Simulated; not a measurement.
Timings for BSiH3OF: PBE, CCSD(T) and more

BSiH3OF has 7 atoms, and is taken here with a charge of −1 and with spin multiplicity 1. A run at the CCSD(T)/def2-TZVPPD level (216 basis functions) needed 92 s, on 2 threads of an Arm Neoverse V2. Every run below took under five minutes.

Neighbour distances include: B–Si 2.01 Å, B–F 1.38 Å, B–O 1.39 Å, Si–H 1.53 Å. Single points, run with an electronic-structure code. Settings: def2-TZVPPD (216 functions). Each run used 2 threads of an Arm Neoverse V2.

Method     Energy (hartree)  Correlation energy (hartree)  HOMO–LUMO gap (eV)  Wall time  Notes
PBE-D4     −491.06462        –                             –                   2.5 s
r²SCAN-D4  −491.30315        –                             –                   4.5 s
B3LYP-D4   −491.46279        –                             –                   3.9 s
PBE0-D4    −491.09321        –                             3.38                3.5 s
ωB97M-V    −491.34165        –                             –                   12 s
CCSD(T)    −490.63412        −0.78493                      –                   92 s       8 frozen orbitals

At the same numerical settings on the same kind of machine, r²SCAN-D4 took about 1.8 times as long as PBE-D4, ωB97M-V about 4.9 times and CCSD(T) about 37 times.

The CCSD(T) run was launched with:
    dft run in.yaml --threads 2 --pin off --events-out ev --progress --plain --max-ram 4352MiB

Times are wall-clock times, each measured once on a host shared with other jobs, which makes it rough. The program was a development build of December 2026, and later builds may differ in speed. Unless noted, its times include a search for a lower state from other starts. Results belong to these settings; their convergence is not shown here.
